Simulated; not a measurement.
# What HF and r²SCAN cost for C3H4S

C3H4S (SMILES C1C2SC12) has 8 atoms, and is taken here as neutral and with spin multiplicity 1. A run at the r²SCAN-D4/def2-SVP level (80 basis functions) took 2.1 s, on 2 threads of an Intel Xeon at 2.5 GHz (Skylake/Cascade Lake).

Neighbour distances: C–S 1.81 Å, C–C 1.46 to 1.50 Å, C–H 1.07 to 1.08 Å. Single points, computed with an electronic-structure code. Each one ran with 2 threads of an Intel Xeon at 2.5 GHz (Skylake/Cascade Lake).

| Method | Basis | Energy (hartree) | Wall time | Notes |
| --- | --- | --- | --- | --- |
| r²SCAN-D4 | def2-SVP (80 functions) | −514.51957 | 2.1 s | no search from other starts |
| HF | STO-3G (28 functions) | −507.60078 | 0.33 s |  |

No ratio is drawn from the two times, since the runs differ in settings.

The r²SCAN-D4/def2-SVP run was launched with `dft run input.yaml --threads 2 --pin off --max-ram 4350MiB --events-out events.jsonl --progress --plain --runs-dir runs`.

Times are wall-clock times, each measured once on a host shared with other jobs, which makes it rough. The times of the program are those of a development build of December 2026. Unless noted, its times include a search for a lower state from other starts. The results hold for the settings shown, and need not be converged.
